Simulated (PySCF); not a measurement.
# How long does PBE0 take for C6H7BF?

C6H7BF (SMILES C=C[c+]1c(C)c1BF) has 15 atoms, and is taken here with a charge of +1 and with spin multiplicity 1. An NMR calculation at the PBE0/pcSseg-1 level (171 basis functions) took 32 s in PySCF, on 1 thread of an Arm Neoverse N1. Every run below took under a minute.

Neighbour distances include: B–F 1.29 Å, C–C 1.34 to 1.44 Å, B–C 1.54 Å, C–H 1.08 to 1.09 Å. NMR calculations, run with PySCF 2.14.0 (with in-house routines). Settings: density fitting. Each run used 1 thread of an Arm Neoverse N1.
- OPBE (6-31G, 86 functions; also field gradients and a triplet excitation): 25 s; mean C shielding 70.9 ppm, mean H shielding 26.87 ppm, HOMO–LUMO gap 4.09 eV
- HSE06 (pcSseg-0, 86 functions; also field gradients): 25 s; mean C shielding 45.1 ppm, mean H shielding 27.02 ppm, HOMO–LUMO gap 5.16 eV
- PBE0 (pcSseg-1, 171 functions): 32 s; mean C shielding 44.1 ppm, mean H shielding 25.86 ppm, HOMO–LUMO gap 5.97 eV

No ratio to OPBE/6-31G is drawn for HSE06/pcSseg-0 or PBE0/pcSseg-1, since the runs differ in settings.

Each time is the wall time of a single run on a host shared with other jobs, which makes it rough. Results belong to these settings; their convergence is not shown here.
